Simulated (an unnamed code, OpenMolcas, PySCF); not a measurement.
# C2H4AlFO at 12 levels of theory: results, times and hardware

C2H4AlFO has 9 atoms, and is taken here with a charge of +1 and with spin multiplicity 2. A run at the CCSD(T)/def2-SVP level (94 basis functions) took 2.3 min in the unnamed code, on 1 thread of an Arm Neoverse V1.

Neighbour distances include: Al–F 1.64 Å, Al–O 1.68 Å, C–O 1.35 Å, C–C 1.32 Å. Single points, computed with the unnamed code. Settings: def2-SVP (94 functions); unrestricted. Each one ran with 1 thread of an Arm Neoverse V1.

| Method | Energy (hartree) | Correlation energy (hartree) | Wall time | Notes |
| --- | --- | --- | --- | --- |
| PBE | −495.17356 | – | 15 s |  |
| SVWN5 | −492.63241 | – | 16 s |  |
| r²SCAN | −495.43971 | – | 32 s |  |
| HF | −493.80887 | – | 5.7 s |  |
| B3LYP | −495.61758 | – | 17 s |  |
| HSE06 | −495.18783 | – | 19 s |  |
| PBE0 | −495.20548 | – | 18 s |  |
| PBE-QIDH | −495.01455 | – | 20 s | 9 frozen orbitals |
| MP2 | −494.46054 | −0.65166 | 6.3 s | 9 frozen orbitals |
| RPA@PBE | −494.80797 | −1.05408 | 34 s | 9 frozen orbitals |
| CCSD(T) | −494.51515 | −0.70627 | 2.3 min | 9 frozen orbitals |

No ratio to PBE is drawn for the higher levels, because of different settings or searches for a lower state. MP2 gives 92 % of the correlation energy of CCSD(T).

The geometry is the same as above. Single points, run with OpenMolcas 26.06. Settings: def2-SVP (94 functions); unrestricted. Hardware for each run: 1 thread of an Intel Xeon 6975P-C (Granite Rapids).

| Method | Energy (hartree) |
| --- | --- |
| PBE | −495.17356 |
| r²SCAN | −495.43972 |
| HF | −493.80887 |
| B3LYP | −495.61758 |

The geometry is the same as above. Single points, run with PySCF 2.14.0. Settings: def2-SVP (94 functions); unrestricted. Each one ran with 1 thread of an Arm Neoverse V2.

| Method | Energy (hartree) | Notes |
| --- | --- | --- |
| B3LYP | −495.61758 |  |
| B2PLYP | −495.25154 | 9 frozen orbitals |

The CCSD(T) run was launched with `dft run input.yaml --threads 1 --pin off --max-ram 3480MiB --events-out events.jsonl --progress --plain --runs-dir runs`.

Times are wall-clock times, each measured once on a host shared with other jobs, which makes it rough. The times of the unnamed code are those of a development build of December 2026. Unless noted, its times include a search for a lower state from other starts. The results hold for the settings shown, and need not be converged.
